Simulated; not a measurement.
# The cost of calculations on InAlN2H5F

InAlN2H5F has 10 atoms, and is taken here as neutral and with spin multiplicity 1. A run at the CCSD(T)/def2-SVP level (111 basis functions) needed 18 s, on 2 threads of an Intel Xeon Platinum 8259CL (Cascade Lake). Every run below took under a minute.

Neighbour distances include: In–Al 3.16 Å, In–N 2.13 Å, Al–F 1.73 Å, Al–N 1.79 to 2.06 Å. Single points, run with an electronic-structure code. Settings: core potential. Each one ran with 2 threads of an Intel Xeon Platinum 8259CL (Cascade Lake).

| Method | Basis | Energy (hartree) | Correlation energy (hartree) | Wall time | Notes |
| --- | --- | --- | --- | --- | --- |
| MP2 | def2-TZVPP (255 functions) | −643.70918 | −1.05556 | 10 s | 12 frozen orbitals |
| CCSD(T) | def2-SVP (111 functions) | −643.04020 | −0.73904 | 18 s | 12 frozen orbitals |

No cost ratio is given, since the runs differ in settings.

Another geometry was used too. Neighbour distances include: In–Al 3.24 Å, In–N 2.12 Å, Al–F 1.68 Å, Al–N 1.77 to 2.10 Å. Single point, computed with an electronic-structure code. Settings: def2-SVP (111 functions); no search from other starts; core potential. r²SCAN-D4 took 2.3 s on 2 threads of an Intel Xeon Platinum 8259CL (Cascade Lake). Result: energy −644.78101 hartree, HOMO–LUMO gap 3.72 eV.

The CCSD(T)/def2-SVP run was launched with `dft run input.yaml --threads 2 --pin off --max-ram 4350MiB --events-out events.jsonl --progress --plain --runs-dir runs`.

Each time is the wall time of a single run on a host shared with other jobs, which makes it rough. The program was a development build of December 2026, and later builds may differ in speed. Unless noted, its times include a search for a lower state from other starts. The results hold for the settings shown, and need not be converged.
